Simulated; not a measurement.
# What PBE and MP2 cost for BNH2OF

BNH2OF has 6 atoms, and is taken here as neutral and with spin multiplicity 2. A run at the MP2/def2-TZVP level (136 basis functions) took 4.5 s, on 1 thread of an Arm Neoverse V2. Every run below took under ten seconds.

Neighbour distances include: B–F 1.33 Å, B–O 1.35 Å, B–N 1.44 Å, O–H 0.97 Å. Single points, computed with an electronic-structure code. Settings: def2-TZVP (136 functions); unrestricted. Each one ran with 1 thread of an Arm Neoverse V2.

| Method | Energy (hartree) | Correlation energy (hartree) | Wall time | Notes |
| --- | --- | --- | --- | --- |
| PBE | −255.77515 | – | 4.2 s |  |
| HF | −254.81744 | – | 5.4 s |  |
| B3LYP | −256.06298 | – | 6.6 s |  |
| MP2 | −255.55769 | −0.74024 | 4.5 s | 4 frozen orbitals |

No ratio to PBE is drawn for B3LYP or MP2, because of searches for a lower state.

The MP2 run was launched with `dft run job.yaml --threads 1 --pin off --max-ram 3480MiB --events-out events.jsonl --progress --plain --runs-dir runs`.

Each time is the wall time of a single run on a shared host, where other jobs can slow it. The program was a development build of December 2026, and later builds may differ in speed. Unless noted, its times include a search for a lower state from other starts. Results belong to these settings; their convergence is not shown here.
